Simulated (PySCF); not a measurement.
# C4H7BN at 3 levels of theory: results, times and hardware

C4H7BN (SMILES [BH3-]n1cccc1) has 13 atoms, and is taken here with a charge of −1 and with spin multiplicity 1. An NMR calculation at the PBE0/pcSseg-1 level (137 basis functions) needed 9.6 s in PySCF, on 1 thread of an AMD EPYC 9B45 (Zen 5). Every run below took under a minute.

Neighbour distances include: C–N 1.35 Å, B–N 1.55 Å, C–C 1.38 to 1.40 Å, C–H 1.08 Å. NMR calculations, computed with PySCF 2.14.0 (with in-house routines). Settings: pcSseg-1 (137 functions); density fitting.

| Method | Mean C shielding (ppm) | Mean H shielding (ppm) | HOMO–LUMO gap (eV) | Wall time | Hardware | Notes |
| --- | --- | --- | --- | --- | --- | --- |
| B97-D | 71.7 | 27.44 | 5.43 | 20 s | 1 thread, Arm Neoverse V1 |  |
| OLYP | 74.6 | 27.33 | 5.09 | 17 s | 1 thread, AMD EPYC 9B45 (Zen 5) | also field gradients |
| PBE0 | 71.0 | 27.21 | 7.24 | 9.6 s | 1 thread, AMD EPYC 9B45 (Zen 5) | also field gradients and fields on a grid |

No ratio to B97-D is drawn for PBE0, since the runs differ in hardware and settings.

Times are wall-clock times, each measured once on a shared host, where other jobs can slow it. The results hold for the settings shown, and need not be converged.
